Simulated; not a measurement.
The cost of calculations on Li4N

Li4N has 5 atoms, and is taken here with a charge of +1 and with spin multiplicity 5, which need not be its ground state. A run at the CCSD(T)/def2-TZVPP level (107 basis functions) finished in 7.0 s, on 4 threads of an Arm Neoverse V2, building on an earlier run. Every run below took under ten seconds.

Neighbour distances: Li–N 2.22 Å, Li–Li 2.56 Å. Single points, run with an electronic-structure code. Settings: unrestricted; no search from other starts. Hardware for each run: 4 threads of an Arm Neoverse V2.

Method        Basis                       Energy (hartree)  Correlation energy (hartree)  Wall time  Notes
BLYP-D4       def2-TZVP (87 functions)    −84.51459         –                             0.85 s     started from an earlier run
PBE-D4        def2-TZVP (87 functions)    −84.37204         –                             0.80 s     started from an earlier run
r²SCAN-D4     def2-TZVP (87 functions)    −84.48474         –                             2.7 s      started from an earlier run
HF            STO-3G (25 functions)       −82.94193         –                             0.10 s
B3LYP-D4      def2-TZVP (87 functions)    −84.56241         –                             0.85 s     started from an earlier run
CAM-B3LYP-D4  def2-TZVP (87 functions)    −84.45586         –                             1.6 s      started from an earlier run
HSE06-D4      def2-TZVP (87 functions)    −84.38772         –                             0.95 s     started from an earlier run
MP2           def2-TZVP (87 functions)    −84.31739         −0.26722                      0.25 s     1 frozen orbital; started from an earlier run
RPA@PBE       def2-TZVP (87 functions)    −84.58845         −0.55843                      1.0 s      1 frozen orbital; started from an earlier run
CCSD(T)       def2-TZVPP (107 functions)  −84.36381         −0.31181                      7.0 s      1 frozen orbital; started from an earlier run

No ratio to PBE-D4/def2-TZVP is drawn for the higher levels, because of different settings or a start from an earlier run.

The CCSD(T)/def2-TZVPP run was launched with:
    dft run in.yaml --threads 4 --pin off --events-out ev --progress --plain --max-ram 3916MiB

Times are wall-clock times, each measured once on a shared host, where other jobs can slow it. The program was a development build of December 2026, and later builds may differ in speed. Results belong to these settings; their convergence is not shown here.
